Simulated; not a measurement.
# How long does r²SCAN take for C4H8ClF?

C4H8ClF (SMILES CC(Cl)CCF) has 14 atoms, and is taken here as neutral and with spin multiplicity 1. A run at the r²SCAN-D4/def2-SVP level (128 basis functions) finished in 2.5 s, on 2 threads of an Intel Xeon at 2.7 GHz.

Neighbour distances: C–Cl 1.80 Å, C–F 1.38 Å, C–C 1.52 to 1.53 Å, C–H 1.09 Å. Single points, run with an electronic-structure code. Hardware for each run: 2 threads of an Intel Xeon at 2.7 GHz.

| Method | Basis | Energy (hartree) | Wall time | Notes |
| --- | --- | --- | --- | --- |
| r²SCAN-D4 | def2-SVP (128 functions) | −716.77891 | 2.5 s | no search from other starts |
| HF | STO-3G (42 functions) | −706.91124 | 0.47 s |  |

No cost ratio is given, since the runs differ in settings.

The r²SCAN-D4/def2-SVP run was launched with `dft run input.yaml --threads 2 --pin off --max-ram 4350MiB --events-out events.jsonl --progress --plain --runs-dir runs`.

Times are wall-clock times, each measured once on a shared host, where other jobs can slow it. The times of the program are those of a development build of December 2026. Unless noted, its times include a search for a lower state from other starts. The results hold for the settings shown, and need not be converged.
